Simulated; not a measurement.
# MgAlBH3OF at 3 levels of theory: results, times and hardware

MgAlBH3OF has 8 atoms, and is taken here as neutral and with spin multiplicity 1. A run at the CCSD(T)/def2-SVP level (93 basis functions) needed 9.9 s, on 1 thread of an Arm Neoverse V2. Every run below took under a minute.

Neighbour distances include: Mg–Al 3.23 Å, Al–F 1.79 Å, Mg–F 1.99 Å, Mg–O 1.92 Å. Single points, run with an electronic-structure code. Each one ran with 1 thread of an Arm Neoverse V2.

| Method | Basis | Energy (hartree) | Correlation energy (hartree) | Wall time | Notes |
| --- | --- | --- | --- | --- | --- |
| MP2 | def2-TZVPP (209 functions) | −643.36662 | −0.86660 | 6.3 s | 9 frozen orbitals |
| CCSD(T) | def2-SVP (93 functions) | −642.70682 | −0.60333 | 9.9 s | 9 frozen orbitals |

No ratio is drawn from the two times, since the runs differ in settings.

Another geometry was used too. Neighbour distances include: Mg–Al 3.12 Å, Al–F 1.75 Å, Mg–F 1.99 Å, Mg–O 1.80 Å. Single point, computed with an electronic-structure code. Settings: def2-SVP (93 functions); no search from other starts. r²SCAN-D4 took 3.6 s on 1 thread of an Arm Neoverse V2. Result: energy −643.90465 hartree.

The CCSD(T)/def2-SVP run was launched with `dft run input.yaml --threads 1 --pin off --max-ram 2610MiB --events-out events.jsonl --progress --plain --runs-dir runs`.

Times are wall-clock times, each measured once on a host shared with other jobs, which makes it rough. The program was a development build of December 2026, and later builds may differ in speed. Unless noted, its times include a search for a lower state from other starts. Results belong to these settings; their convergence is not shown here.
